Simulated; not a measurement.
# Cu4H4S4 at 3 levels of theory: results, times and hardware

Cu4H4S4 has 12 atoms, and is taken here with a charge of +1 and with spin multiplicity 2. A run at the PBE0-D4/def2-TZVP level (352 basis functions) needed 11 s, on one NVIDIA H100 GPU and 2 threads of an AMD EPYC 7R13 (Zen 3). Every run below took under a minute.

Neighbour distances: Cu–Cu 2.50 Å, Cu–S 2.21 Å, S–H 1.36 Å. Single points, computed with an electronic-structure code. Settings: def2-TZVP (352 functions); unrestricted; no search from other starts. Hardware for each run: one NVIDIA H100 GPU and 2 threads of an AMD EPYC 7R13 (Zen 3).

| Method | Energy (hartree) | Wall time | Notes |
| --- | --- | --- | --- |
| PBE-D4 | −8155.78630 | 3.6 s | started from an earlier run |
| PBE0-D4 | −8155.85422 | 11 s |  |
| ωB97X-V | −8156.46084 | 18 s | started from an earlier run |

No ratio to PBE-D4 is drawn for PBE0-D4 or ωB97X-V, because of different settings or a start from an earlier run.

The PBE0-D4 run was launched with `dft run in.yaml --threads 2 --pin off --events-out ev --progress --plain --max-ram 22528MiB --backend cuda --devices 0, --max-vram 18GiB`.

Times are wall-clock times, each measured once on a shared host, where other jobs can slow it. Other jobs may have used the GPU too. The times of the program are those of a development build of December 2026. The results hold for the settings shown, and need not be converged.
